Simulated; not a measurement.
# CH2AlN at 15 levels of theory: results, times and hardware

CH2AlN has 5 atoms, and is taken here with a charge of −1 and with spin multiplicity 2. A run at the full CI/STO-3G level (21 basis functions) needed 2.8 min, on 1 thread of an Arm Neoverse V1.

Neighbour distances: Al–C 1.98 Å, C–N 1.15 Å, Al–H 1.55 Å. Single points, run with an electronic-structure code. Settings: STO-3G (21 functions); unrestricted. Each run used 1 thread of an Arm Neoverse V1.

| Method | Energy (hartree) | Correlation energy (hartree) | Wall time | Notes |
| --- | --- | --- | --- | --- |
| PBE | −331.89825 | – | 1.9 s |  |
| SVWN5 | −330.25211 | – | 1.2 s |  |
| r²SCAN | −332.09452 | – | 5.7 s |  |
| HF | −331.08101 | – | 0.16 s |  |
| B3LYP | −332.16335 | – | 2.3 s |  |
| HSE06 | −331.93122 | – | 2.7 s |  |
| ωB97M-V | −332.16553 | – | 27 s |  |
| B2PLYP | −331.87834 | – | 2.5 s | 7 frozen orbitals |
| MP2 | −331.23828 | −0.15727 | 0.16 s | 7 frozen orbitals |
| RPA@PBE | −331.33828 | −0.27947 | 2.3 s | 7 frozen orbitals |
| CCSD(T) | −331.26772 | −0.18671 | 0.32 s | 7 frozen orbitals |
| CCSDT | −331.26826 | −0.18725 | 1.2 s | 7 frozen orbitals |
| CCSDT(Q) | −331.26960 | −0.18859 | 1.7 s | 7 frozen orbitals |
| CCSDTQ | −331.26968 | −0.18867 | 67 s | 7 frozen orbitals |
| full CI | −331.26977 | – | 2.8 min | 7 frozen orbitals |

No ratio to PBE is drawn for the higher levels, because of different settings or searches for a lower state. CCSDTQ lies 1.96 millihartree below CCSD(T).

The full CI run was launched with `dft run run.yaml --threads 1 --pin off --max-ram 2610MiB --events-out events.jsonl --progress --plain --runs-dir runs`.

Each time is the wall time of a single run on a host shared with other jobs, which makes it rough. The program was a development build of December 2026, and later builds may differ in speed. Unless noted, its times include a search for a lower state from other starts. The results hold for the settings shown, and need not be converged.
